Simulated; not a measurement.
Timings for AlGeNH3O: PBE, MP2 and more

AlGeNH3O has 7 atoms, and is taken here as neutral and with spin multiplicity 2. A run at the MP2/def2-SVP level (93 basis functions) finished in 6.6 s, on 1 thread of an Arm Neoverse V1. Every run below took under ten seconds.

Neighbour distances include: Al–Ge 2.43 Å, Ge–O 1.87 Å, Ge–N 1.77 Å, Al–O 1.72 Å. Single points, computed with an electronic-structure code. Settings: def2-SVP (93 functions); unrestricted. Each run used 1 thread of an Arm Neoverse V1.

Method  Energy (hartree)  Correlation energy (hartree)  Wall time  Notes
PBE     −2450.13929       –                             5.1 s
HF      −2447.85707       –                             7.2 s
B3LYP   −2450.79252       –                             7.2 s
MP2     −2448.46500       −0.60793                      6.6 s      16 frozen orbitals

No ratio to PBE is drawn for B3LYP or MP2, because of searches for a lower state.

The MP2 run was launched with:
    dft run in.yaml --threads 1 --pin off --max-ram 3480MiB --events-out events.jsonl --progress --plain --runs-dir runs

Times are wall-clock times, each measured once on a shared host, where other jobs can slow it. The program was a development build of December 2026, and later builds may differ in speed. Unless noted, its times include a search for a lower state from other starts. The results hold for the settings shown, and need not be converged.
